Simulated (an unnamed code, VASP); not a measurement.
Mg26O27 at 3 levels of theory: results, times and hardware

The system is a supercell of composition Mg26O27 with a charge of −2 per cell. A run at the HSE06 level (53 atoms, 1×1×1 k mesh) took 4.6 min in VASP, on one NVIDIA H100 GPU and 1 MPI rank on an AMD EPYC 7R13 (Zen 3).

Cell: 53 atoms, edges of 9.025 Å, angles of 60°, 9.81 Å³ per atom. Single points with forces and stress, run with VASP 6.6.1. Settings: a 1×1×1 k mesh; no spin polarisation.

Method  Basis                Largest force (eV/Å)  Wall time  Hardware                                             Notes
PBE     PAW (Mg, O), 520 eV  0.028                 4.1 min    1 MPI rank, Intel Xeon                               also fields on a grid
r²SCAN  PAW (Mg, O), 580 eV  0.126                 13 min     1 MPI rank, Intel Xeon Platinum 8375C (Ice Lake)
HSE06   PAW (Mg, O), 520 eV  0.133                 4.6 min    1 × NVIDIA H100 + 1 MPI rank, AMD EPYC 7R13 (Zen 3)  PRECFOCK = Fast

No ratio to PBE is drawn for r²SCAN or HSE06, since the runs differ in hardware and settings. The times of r²SCAN and HSE06 include a first step with PBE, which took 3.0 min and 74 s. A busy host probably lengthened the run of HSE06.

The cell is the same as above. Single points with forces, computed with the unnamed code. Settings: no spin polarisation. Hardware for each run: 8 threads of an Arm Neoverse V2.

Method  Basis                         k mesh         Gap (eV)  Largest force (eV/Å)
PBE     PAW (an earlier set), 420 eV  1×1×1 shifted  4.80      0.056
r²SCAN  PAW (an earlier set), 500 eV  1×1×1          5.18      0.098
HSE06   PAW (an earlier set), 420 eV  1×1×1          6.10      0.131

No ratio to PBE is drawn for r²SCAN or HSE06, since the runs differ in settings.

Each step of the HSE06 (VASP) run was launched with:
    mpirun -np 1 vasp_gam > vasp.out

Each time is the wall time of a single run on a shared host, where other jobs can slow it. Other jobs may have used the GPU too. The unnamed code was a development build of December 2026. Gaps lie between the cell's highest filled and lowest empty level on the k mesh. The 1×1×1 mesh is coarse, and a denser one would cost more. Results belong to these settings; their convergence is not shown here.
